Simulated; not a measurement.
# BNH5O: results and run times by method

BNH5O (SMILES BO[NH3+]) has 8 atoms, and is taken here with a charge of +1 and with spin multiplicity 1. A run at the CCSD(T)/def2-TZVPP level (163 basis functions) needed 17 s, on 2 threads of an Arm Neoverse V2. Every run below took under a minute.

Neighbour distances: N–O 1.44 Å, B–O 1.33 Å, N–H 1.04 Å, B–H 1.16 to 1.17 Å. Single points, run with an electronic-structure code. Each run used 2 threads of an Arm Neoverse V2.
- r²SCAN-D4 (def2-SVP, 67 functions; no search from other starts): 0.80 s; energy −157.30421 hartree
- HF (STO-3G, 20 functions): 0.06 s; energy −154.65677 hartree

No cost ratio is given, since the runs differ in settings.

Another geometry was used too. Neighbour distances: N–O 1.42 Å, B–O 1.39 Å, N–H 1.03 Å, B–H 1.18 to 1.19 Å. Single point, run with an electronic-structure code. Settings: def2-TZVPP (163 functions). CCSD(T) (3 frozen orbitals) took 17 s on 2 threads of an Arm Neoverse V2. Result: energy −157.28342 hartree, correlation energy −0.59634 hartree.

The CCSD(T)/def2-TZVPP run was launched with `dft run input.yaml --threads 2 --pin off --max-ram 4350MiB --events-out events.jsonl --progress --plain --runs-dir runs`.

Each time is the wall time of a single run on a host shared with other jobs, which makes it rough. The times of the program are those of a development build of December 2026. Unless noted, its times include a search for a lower state from other starts. Results belong to these settings; their convergence is not shown here.
